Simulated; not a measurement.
# How long does CCSD(T) take for C3H4Cl2F2?

C3H4Cl2F2 (SMILES FCC(F)(Cl)CCl) has 11 atoms, and is taken here as neutral and with spin multiplicity 1. A run at the CCSD(T)/def2-SVP level (126 basis functions) finished in 32 s, on 2 threads of an Arm Neoverse V1.

Neighbour distances: C–Cl 1.80 to 1.81 Å, C–F 1.36 to 1.37 Å, C–C 1.52 Å, C–H 1.10 Å. Single points, run with an electronic-structure code. Hardware for each run: 2 threads of an Arm Neoverse V1.

| Method | Basis | Energy (hartree) | Correlation energy (hartree) | Wall time | Notes |
| --- | --- | --- | --- | --- | --- |
| MP2 | def2-TZVPP (295 functions) | −1235.33468 | −1.37877 | 13 s | 15 frozen orbitals |
| CCSD(T) | def2-SVP (126 functions) | −1234.38942 | −1.13194 | 32 s | 15 frozen orbitals |

No cost ratio is given, since the runs differ in settings.

Another geometry was used too. Neighbour distances: C–Cl 1.77 to 1.79 Å, C–F 1.37 Å, C–C 1.52 to 1.53 Å, C–H 1.09 Å. Single point, run with an electronic-structure code. Settings: def2-SVP (126 functions); no search from other starts. r²SCAN-D4 took 3.3 s on 2 threads of an Arm Neoverse V1. Result: energy −1236.06531 hartree.

The CCSD(T)/def2-SVP run was launched with `dft run input.yaml --threads 2 --pin off --max-ram 4350MiB --events-out events.jsonl --progress --plain --runs-dir runs`.

Times are wall-clock times, each measured once on a shared host, where other jobs can slow it. The times of the program are those of a development build of December 2026. Unless noted, its times include a search for a lower state from other starts. The results hold for the settings shown, and need not be converged.
